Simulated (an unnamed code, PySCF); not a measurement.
# The cost of calculations on C3H4FN3

C3H4FN3 (SMILES Cn1ncnc1F) has 11 atoms, and is taken here as neutral and with spin multiplicity 1. A run at the CCSD(T)/def2-SVP level (118 basis functions) needed 19 s in the unnamed code, on 2 threads of an Arm Neoverse V2.

Neighbour distances: C–F 1.32 Å, N–N 1.34 Å, C–N 1.30 to 1.43 Å, C–H 1.07 to 1.09 Å. NMR calculations with field gradients, computed with PySCF 2.14.0 (with in-house routines). Settings: density fitting. Each run used 1 thread of an Arm Neoverse V1.

| Method | Basis | Mean C shielding (ppm) | Mean H shielding (ppm) | HOMO–LUMO gap (eV) | Notes |
| --- | --- | --- | --- | --- | --- |
| HCTH407 | pcJ-1 (229 functions) | 69.9 | 27.07 | 5.73 |  |
| PBE0 | pcSseg-1 (139 functions) | 69.7 | 26.91 | 7.95 | also fields on a grid |

Another geometry was used too. Neighbour distances: C–F 1.32 Å, N–N 1.36 Å, C–N 1.31 to 1.45 Å, C–H 1.10 to 1.11 Å. Single points, computed with the unnamed code. Each one ran with 2 threads of an Arm Neoverse V2.

| Method | Basis | Energy (hartree) | Correlation energy (hartree) | Wall time | Notes |
| --- | --- | --- | --- | --- | --- |
| MP2 | def2-TZVPP (273 functions) | −380.16189 | −1.32732 | 6.9 s | 7 frozen orbitals |
| CCSD(T) | def2-SVP (118 functions) | −379.52750 | −1.13511 | 19 s | 7 frozen orbitals |

No cost ratio is given, since the runs differ in settings.

Neighbour distances: C–F 1.32 Å, N–N 1.34 Å, C–N 1.30 to 1.43 Å, C–H 1.07 to 1.09 Å. Single point, run with the unnamed code. Settings: def2-SVP (118 functions); no search from other starts. r²SCAN-D4 took 1.7 s on 2 threads of an Arm Neoverse V2. Result: energy −380.32186 hartree.

The CCSD(T)/def2-SVP run was launched with `dft run input.yaml --threads 2 --pin off --max-ram 4350MiB --events-out events.jsonl --progress --plain --runs-dir runs`.

Times are wall-clock times, each measured once on a shared host, where other jobs can slow it. The times of the unnamed code are those of a development build of December 2026. Unless noted, its times include a search for a lower state from other starts. The results hold for the settings shown, and need not be converged.
